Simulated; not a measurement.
# Timings for Zr31GeO64: PBE, HSE06 and more

The system is a supercell of composition Zr31GeO64 with a charge of −1 per cell. A run at the HSE06 level (96 atoms, 1×1×1 k mesh) took 9.3 min, on 8 threads of an Arm Neoverse V1, building on an earlier run.

Cell: 96 atoms, edges of 10.379, 10.483 and 10.758 Å, angles of 90°, 99.7° and 90°, 12.02 Å³ per atom. Single points with forces, computed with an electronic-structure code. Settings: spin-polarised; total moment held. Hardware for each run: 8 threads of an Arm Neoverse V1.
- PBE (plane waves to 420 eV with PAW (an earlier set); 2×2×2 shifted mesh; started from an earlier run; also populations, field gradients and analysis of states): 6.2 min; gap 0.55 eV, largest force 0.047 eV/Å, net moment 1.00 μB
- r²SCAN (plane waves to 500 eV with PAW (an earlier set); 1×1×1 mesh): 64 s; gap 1.10 eV, largest force 0.762 eV/Å, net moment 1.00 μB
- HSE06 (plane waves to 420 eV with PAW (an earlier set); 1×1×1 mesh; started from an earlier run; also populations, field gradients and analysis of states): 9.3 min; gap 1.76 eV, largest force 0.846 eV/Å, net moment 1.00 μB

No ratio to PBE is drawn for r²SCAN or HSE06, since the runs differ in settings.

The HSE06 run was launched with `dft run input.yaml --threads 8 --pin off --max-ram 19783MiB --backend cpu --events-out ev --progress --plain --runs-dir out`.

Times are wall-clock times, each measured once on a host shared with other jobs, which makes it rough. The program was a development build of December 2026, and later builds may differ in speed. With spin, its times can include a search for a lower state. Gaps lie between the cell's highest filled and lowest empty level on the k mesh. The results hold for the settings shown, and need not be converged.
